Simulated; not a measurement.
# Timings for C4H5BF3N: r²SCAN, CCSD(T) and more

C4H5BF3N (SMILES CN=CC(=CF)B(F)F) has 14 atoms, and is taken here as neutral and with spin multiplicity 1. A run at the CCSD(T)/def2-SVP level (151 basis functions) took 62 s, on 4 threads of an Arm Neoverse V1. Every run below took under five minutes.

Neighbour distances include: C–F 1.34 Å, B–F 1.32 Å, C–N 1.28 to 1.44 Å, C–C 1.34 to 1.46 Å. Single points, computed with an electronic-structure code. Each one ran with 4 threads of an Arm Neoverse V1.
- MP2 (def2-TZVPP, 349 functions; 9 frozen orbitals): 13 s; energy −533.81785 hartree, correlation energy −1.67099 hartree
- CCSD(T) (def2-SVP, 151 functions; 9 frozen orbitals): 62 s; energy −532.91485 hartree, correlation energy −1.40561 hartree

No ratio is drawn from the two times, since the runs differ in settings.

Another geometry was used too. Neighbour distances include: C–F 1.33 Å, B–F 1.31 to 1.32 Å, C–N 1.26 to 1.42 Å, C–C 1.34 to 1.46 Å. Single point, computed with an electronic-structure code. Settings: def2-SVP (151 functions); no search from other starts. r²SCAN-D4 took 2.0 s on 4 threads of an Arm Neoverse V1. Result: energy −533.98226 hartree.

The CCSD(T)/def2-SVP run was launched with `dft run input.yaml --threads 4 --pin off --max-ram 7830MiB --events-out events.jsonl --progress --plain --runs-dir runs`.

Times are wall-clock times, each measured once on a host shared with other jobs, which makes it rough. The program was a development build of December 2026, and later builds may differ in speed. Unless noted, its times include a search for a lower state from other starts. The results hold for the settings shown, and need not be converged.
